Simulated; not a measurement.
# TaTlS3 at 2 levels of theory: results, times and hardware

The system is a crystal of composition TaTlS3. A run at the r²SCAN level (20 atoms, 3×8×2 k mesh) finished in 3.0 min, on 1 thread of an Arm Neoverse V2.

Cell: 20 atoms, space group Pnma, edges of 9.228, 3.503 and 14.209 Å, angles of 90°, 22.97 Å³ per atom. Single points with forces, stress, populations and field gradients, computed with an electronic-structure code. Settings: a 3×8×2 k mesh. Each one ran with 1 thread of an Arm Neoverse V2.
- PBE+SOC (plane waves to 420 eV with fully relativistic PAW; noncollinear spin): 18 min; gap 0.40 eV, pressure 1.7 GPa, largest force 0.025 eV/Å
- r²SCAN (plane waves to 500 eV with PAW; no spin polarisation; also fields on a grid): 3.0 min; gap 0.56 eV, pressure 0.6 GPa, largest force 0.295 eV/Å

No ratio is drawn from the two times, since the runs differ in settings.

The r²SCAN run was launched with `dft run input.yaml --threads 1 --pin off --max-ram 3072MiB --backend cpu --events-out ev --progress --plain --runs-dir out`.

Times are wall-clock times, each measured once on a shared host, where other jobs can slow it. The program was a development build of December 2026, and later builds may differ in speed. With spin, its times can include a search for a lower state. Gaps are read on the k mesh, which can miss the band edges. The results hold for the settings shown, and need not be converged.
